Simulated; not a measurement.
CaGeNH2F at 2 levels of theory: results, times and hardware

CaGeNH2F has 6 atoms, and is taken here as neutral and with spin multiplicity 1. A run at the r²SCAN-D4/def2-SVP level (94 basis functions) needed 2.4 s, on 2 threads of an Arm Neoverse V1. Every run below took under ten seconds.

Neighbour distances include: Ca–Ge 2.94 Å, Ge–N 1.71 Å, Ca–F 1.96 Å, Ca–N 2.20 Å. Single points, computed with an electronic-structure code. Each one ran with 2 threads of an Arm Neoverse V1.

Method     Basis                    Energy (hartree)  Wall time  Notes
r²SCAN-D4  def2-SVP (94 functions)  −2909.86456       2.4 s      no search from other starts
HF         STO-3G (43 functions)    −2874.55640       0.26 s

No ratio is drawn from the two times, since the runs differ in settings.

The r²SCAN-D4/def2-SVP run was launched with:
    dft run input.yaml --threads 2 --pin off --max-ram 4350MiB --events-out events.jsonl --progress --plain --runs-dir runs

Each time is the wall time of a single run on a host shared with other jobs, which makes it rough. The times of the program are those of a development build of December 2026. Unless noted, its times include a search for a lower state from other starts. Results belong to these settings; their convergence is not shown here.
